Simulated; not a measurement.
Timings for C5H5FN2: r²SCAN, CCSD(T) and more

C5H5FN2 (SMILES C=Cc1c[nH]c(F)n1) has 13 atoms, and is taken here as neutral and with spin multiplicity 1. A run at the CCSD(T)/def2-SVP level (137 basis functions) finished in 59 s, on 2 threads of an Arm Neoverse V2. Every run below took under a minute.

Neighbour distances include: C–F 1.32 Å, C–N 1.29 to 1.39 Å, C–C 1.34 to 1.45 Å, N–H 1.01 Å. Single points, run with an electronic-structure code. Hardware for each run: 2 threads of an Arm Neoverse V2.

Method   Basis                       Energy (hartree)  Correlation energy (hartree)  HOMO–LUMO gap (eV)  Dipole (D)  Wall time  Notes
PBE0     def2-SVPD (203 functions)   −402.14590        –                             5.74                3.90        9.6 s      also forces
MP2      def2-TZVPP (318 functions)  −402.14356        −1.43069                      –                   –           17 s       8 frozen orbitals
CCSD(T)  def2-SVP (137 functions)    −401.48952        −1.23798                      –                   –           59 s       8 frozen orbitals

No ratio to PBE0/def2-SVPD is drawn for MP2/def2-TZVPP or CCSD(T)/def2-SVP, since the runs differ in settings.

Another geometry was used too. Neighbour distances include: C–F 1.32 Å, C–N 1.29 to 1.38 Å, C–C 1.33 to 1.44 Å, N–H 1.01 Å. Single point, computed with an electronic-structure code. Settings: def2-SVP (137 functions); no search from other starts. r²SCAN-D4 took 3.9 s on 2 threads of an Arm Neoverse V2. Result: energy −402.34655 hartree, HOMO–LUMO gap 4.06 eV.

The CCSD(T)/def2-SVP run was launched with:
    dft run input.yaml --threads 2 --pin off --max-ram 5220MiB --events-out events.jsonl --progress --plain --runs-dir runs

Each time is the wall time of a single run on a shared host, where other jobs can slow it. The program was a development build of December 2026, and later builds may differ in speed. Unless noted, its times include a search for a lower state from other starts. Results belong to these settings; their convergence is not shown here.
